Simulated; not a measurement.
# SnSiNH3Cl: results and run times by method

SnSiNH3Cl (SMILES [NH]1[SiH2][Cl]->[Sn]1) has 7 atoms, and is taken here as neutral and with spin multiplicity 2. A run at the r²SCAN-D4/def2-SVP level (91 basis functions) finished in 4.5 s, on 2 threads of an AMD EPYC 7R43 (Zen 3).

Neighbour distances include: Sn–Cl 2.62 Å, Sn–N 2.23 Å, Si–Cl 2.14 Å, Si–N 1.68 Å. Single points, run with an electronic-structure code. Settings: unrestricted. Hardware for each run: 2 threads of an AMD EPYC 7R43 (Zen 3).
- r²SCAN-D4 (def2-SVP, 91 functions; no search from other starts; core potential): 4.5 s; energy −1020.31172 hartree
- HF (STO-3G, 53 functions): 1.4 s; energy −6758.98797 hartree

No ratio is drawn from the two times, since the runs differ in settings.

The r²SCAN-D4/def2-SVP run was launched with `dft run input.yaml --threads 2 --pin off --max-ram 4350MiB --events-out events.jsonl --progress --plain --runs-dir runs`.

Times are wall-clock times, each measured once on a shared host, where other jobs can slow it. The program was a development build of December 2026, and later builds may differ in speed. Unless noted, its times include a search for a lower state from other starts. The results hold for the settings shown, and need not be converged.
